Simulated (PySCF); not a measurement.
# The cost of calculations on AlSiNH8

AlSiNH8 has 11 atoms, and is taken here as neutral and with spin multiplicity 1. A run at the CCSD(T)/def2-TZVPP level (227 basis functions) finished in 12 min in PySCF, on 2 threads of an Intel Xeon Platinum 8259CL (Cascade Lake).

Neighbour distances include: Si–N 1.74 Å, Al–N 1.93 Å, Si–H 1.48 to 1.49 Å, Al–H 1.58 to 1.79 Å. The geometry comes from a search for a transition state. Single points, computed with PySCF 2.14.0. Settings: def2-TZVPP (227 functions); density fitting. Each run used 2 threads of an Intel Xeon Platinum 8259CL (Cascade Lake).

| Method | Energy (hartree) | Correlation energy (hartree) | HOMO–LUMO gap (eV) | Dipole (D) | Wall time | Notes |
| --- | --- | --- | --- | --- | --- | --- |
| PBE-D4 | −591.13563 | – | 5.01 | 1.86 | 19 s |  |
| SVWN5 | −588.77609 | – | 4.87 | 1.85 | 13 s |  |
| r²SCAN-D4 | −591.41694 | – | 5.67 | 1.91 | 31 s |  |
| B3LYP-D4 | −591.57161 | – | 6.62 | 1.86 | 18 s |  |
| PBE0-D4 | −591.19666 | – | 7.02 | 1.86 | 18 s |  |
| ωB97M-V | −591.41371 | – | 10.77 | 1.87 | 81 s |  |
| PBE-QIDH | −591.01205 | – | – | – | 15 s | 11 frozen orbitals |
| MP2 | −590.43888 | −0.47264 | – | – | 3.3 s | 11 frozen orbitals |
| CCSD(T) | −590.50499 | −0.53875 | – | – | 12 min | 11 frozen orbitals |

At the same numerical settings on the same kind of machine, PBE-QIDH took about 0.81 times as long as PBE-D4, MP2 about 0.18 times and CCSD(T) about 38 times. A ratio under one can come from fewer iterations or a quieter host. MP2 gives 88 % of the correlation energy of CCSD(T).

The CCSD(T) run was launched with `python input.py`.

Times are wall-clock times, each measured once on a shared host, where other jobs can slow it. The results hold for the settings shown, and need not be converged.
